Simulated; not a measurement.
# CH5F2MoNO2: results and run times by method

CH5F2MoNO2 has 12 atoms, and is taken here as neutral and with spin multiplicity 3, which need not be its ground state. A run at the CCSD(T)/def2-SVP level (140 basis functions) took 8.9 min, on 2 threads of an Arm Neoverse V2. Every run below took under ten minutes.

Neighbour distances include: Mo–F 1.85 to 1.92 Å, Mo–O 1.87 to 1.90 Å, Mo–N 1.86 Å, C–N 1.40 Å. Single points, computed with an electronic-structure code. Settings: unrestricted; core potential. Each one ran with 2 threads of an Arm Neoverse V2.
- MP2 (def2-TZVPP, 312 functions; 6 frozen orbitals): 96 s; energy −513.50159 hartree, correlation energy −1.87383 hartree
- CCSD(T) (def2-SVP, 140 functions; 6 frozen orbitals): 8.9 min; energy −512.50840 hartree, correlation energy −1.47087 hartree

No cost ratio is given, since the runs differ in settings.

Another geometry was used too. Neighbour distances include: Mo–F 1.86 to 1.91 Å, Mo–O 1.87 to 1.89 Å, Mo–N 1.69 Å, C–N 1.41 Å. Single point with forces, run with an electronic-structure code. Settings: def2-SVPD (206 functions); unrestricted; no search from other starts; core potential. ωB97X took 29 s on 4 threads of an Arm Neoverse V1. Result: energy −513.80771 hartree, dipole 6.67 D.

Another geometry was used too. Neighbour distances include: Mo–F 1.83 to 1.98 Å, Mo–O 1.76 to 1.92 Å, Mo–N 1.82 Å, C–N 1.38 Å. Single point, computed with an electronic-structure code. Settings: def2-SVP (140 functions); unrestricted; no search from other starts; core potential. r²SCAN-D4 took 9.9 s on 2 threads of an Arm Neoverse V2. Result: energy −513.74988 hartree.

The CCSD(T)/def2-SVP run was launched with `dft run input.yaml --threads 2 --pin off --max-ram 6090MiB --events-out events.jsonl --progress --plain --runs-dir runs`.

Times are wall-clock times, each measured once on a shared host, where other jobs can slow it. The program was a development build of December 2026, and later builds may differ in speed. Unless noted, its times include a search for a lower state from other starts. The results hold for the settings shown, and need not be converged.
